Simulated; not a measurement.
# How long does HSE06 take for ZrSnO4?

The system is a crystal of composition ZrSnO4. A run at the HSE06 level (12 atoms, 4×4×2 k mesh) needed 45 s, on one NVIDIA H100 GPU and 2 threads of an AMD EPYC 7R13 (Zen 3). Every run below took under five minutes.

Cell: 12 atoms, space group P-42_1m, edges of 4.813, 4.813 and 6.478 Å, angles of 90°, 12.51 Å³ per atom. Single points with forces, stress and bands on a path, run with an electronic-structure code. Settings: no spin polarisation. Each one ran with one NVIDIA H100 GPU and 2 threads of an AMD EPYC 7R13 (Zen 3).
- PBE (plane waves to 420 eV with PAW; 6×6×4 mesh): 7.9 s; gap 2.79 eV, pressure 5.4 GPa, largest force 0.210 eV/Å
- r²SCAN (plane waves to 500 eV with PAW; 6×6×4 mesh): 5.7 s; gap 3.41 eV, pressure 0.0 GPa, largest force 0.004 eV/Å
- HSE06 (plane waves to 420 eV with PAW; 4×4×2 mesh; also fields on a grid): 45 s; gap 4.47 eV, pressure −1.8 GPa, largest force 0.092 eV/Å
- PBE0 (plane waves to 420 eV with PAW; 4×4×2 mesh): 67 s; gap 5.21 eV, pressure −1.8 GPa, largest force 0.085 eV/Å

No ratio to PBE is drawn for r²SCAN, HSE06 or PBE0, since the runs differ in settings.

Starting cell: 12 atoms, space group P-42_1m, edges of 4.863, 4.863 and 6.527 Å, angles of 90°, 12.86 Å³ per atom. Relaxations of cell and atoms, run with an electronic-structure code. Settings: a 6×6×4 k mesh; no spin polarisation. Each one ran with one NVIDIA H100 GPU and 2 threads of an AMD EPYC 7R13 (Zen 3).
- PBEsol (plane waves to 420 eV with PAW): 12 s; relaxed volume 12.48 Å³/atom, gap 2.66 eV
- r²SCAN (plane waves to 500 eV with PAW): 10 s; relaxed volume 12.51 Å³/atom, gap 3.41 eV

No cost ratio is given, since the runs differ in settings.

Times are wall-clock times, each measured once on a host shared with other jobs, which makes it rough. Other jobs may have used the GPU too. The times of the program are those of a development build of December 2026. Gaps are read on the k mesh, which can miss the band edges. Results belong to these settings; their convergence is not shown here.
